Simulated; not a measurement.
# C18H18FeN3O6: results and run times by method

C18H18FeN3O6 has 46 atoms, and is taken here as neutral and with spin multiplicity 2. A run at the RPA@PBE/def2-SVP level (499 basis functions) took 15 s, on one NVIDIA H100 GPU and 2 threads of an AMD EPYC 7R13 (Zen 3), building on an earlier run. Every run below took under a minute.

Neighbour distances include: Fe–O 1.89 to 1.91 Å, C–O 1.27 to 1.28 Å, C–N 1.18 Å, C–C 1.43 to 1.51 Å. Single points, run with an electronic-structure code. Settings: unrestricted; no search from other starts; started from an earlier run. Each run used one NVIDIA H100 GPU and 2 threads of an AMD EPYC 7R13 (Zen 3).

| Method | Basis | Energy (hartree) | Correlation energy (hartree) | Dipole (D) | Wall time | Notes |
| --- | --- | --- | --- | --- | --- | --- |
| PBE-D4 | def2-TZVP (990 functions) | −2575.01978 | – | – | 14 s | density fitting |
| r²SCAN-D4 | def2-TZVP (990 functions) | −2576.03122 | – | 0.31 | 51 s | density fitting; also forces |
| HF | def2-TZVP (990 functions) | −2567.60277 | – | – | 35 s | density fitting |
| B3LYP-D4 | def2-TZVP (990 functions) | −2576.83164 | – | – | 25 s | density fitting |
| PBE0-D4 | def2-TZVP (990 functions) | −2575.00515 | – | 0.30 | 24 s | density fitting; also forces |
| r²SCANh-D4 | def2-TZVP (990 functions) | −2575.91637 | – | – | 38 s | density fitting |
| MP2 | def2-SVP (499 functions) | −2570.19243 | −4.24266 | – | 18 s | 32 frozen orbitals |
| RPA@PBE | def2-SVP (499 functions) | −2572.24386 | −6.76506 | – | 15 s | 32 frozen orbitals |

No ratio to PBE-D4/def2-TZVP is drawn for the higher levels, because of different settings or a start from an earlier run. ⟨S²⟩ of the unrestricted determinant reaches 1.35, against 0.75 for a pure spin state.

The RPA@PBE/def2-SVP run was launched with `dft run in.yaml --threads 2 --pin off --events-out ev --progress --plain --max-ram 22528MiB --backend cuda --devices 0, --max-vram 18GiB`.

Times are wall-clock times, each measured once on a host shared with other jobs, which makes it rough. Other jobs may have used the GPU too. The times of the program are those of a development build of December 2026. Results belong to these settings; their convergence is not shown here.
